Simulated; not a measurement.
# How long does r²SCAN take for Ta2O5?

The system is a periodic cell of composition Ta2O5. A run at the r²SCAN level (21 atoms, 5×5×1 k mesh) needed 55 s, on 1 thread of an Intel Xeon 6975P-C (Granite Rapids). Every run below took under a minute.

Cell: 21 atoms, edges of 3.834, 3.869 and 21.220 Å, angles of 92.3°, 95.2° and 90°, 14.92 Å³ per atom. Single points with forces, stress, populations and field gradients, run with an electronic-structure code. Settings: a 5×5×1 k mesh; no spin polarisation. Each run used 1 thread of an Intel Xeon 6975P-C (Granite Rapids).
- PBE (plane waves to 420 eV with PAW; also fields on a grid): 29 s; gap 1.45 eV, pressure −1.1 GPa, largest force 0.182 eV/Å
- r²SCAN (plane waves to 500 eV with PAW): 55 s; gap 1.81 eV, pressure −6.0 GPa, largest force 0.244 eV/Å

No ratio is drawn from the two times, since the runs differ in settings.

The r²SCAN run was launched with `dft run input.yaml --threads 1 --pin off --max-ram 3072MiB --backend cpu --events-out ev --progress --plain --runs-dir out`.

Times are wall-clock times, each measured once on a shared host, where other jobs can slow it. The times of the program are those of a development build of December 2026. Gaps are read on the k mesh, which can miss the band edges. The results hold for the settings shown, and need not be converged.
